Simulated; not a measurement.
# The cost of calculations on CH2ISi2

CH2ISi2 has 6 atoms, and is taken here as neutral and with spin multiplicity 2. A run at the CCSD(T)/def2-SVP level (86 basis functions) took 16 s, on 2 threads of an Arm Neoverse V1. Every run below took under a minute.

Neighbour distances: Si–I 2.59 to 3.02 Å, Si–C 1.76 to 1.81 Å, Si–H 1.51 Å, C–H 1.10 Å. Single points, computed with an electronic-structure code. Settings: unrestricted; core potential. Each one ran with 2 threads of an Arm Neoverse V1.
- MP2 (def2-TZVPP, 193 functions; 15 frozen orbitals): 16 s; energy −914.38290 hartree, correlation energy −0.85033 hartree
- CCSD(T) (def2-SVP, 86 functions; 15 frozen orbitals): 16 s; energy −913.73788 hartree, correlation energy −0.46355 hartree

No ratio is drawn from the two times, since the runs differ in settings.

The CCSD(T)/def2-SVP run was launched with `dft run input.yaml --threads 2 --pin off --max-ram 4350MiB --events-out events.jsonl --progress --plain --runs-dir runs`.

Each time is the wall time of a single run on a host shared with other jobs, which makes it rough. The program was a development build of December 2026, and later builds may differ in speed. Unless noted, its times include a search for a lower state from other starts. The results hold for the settings shown, and need not be converged.
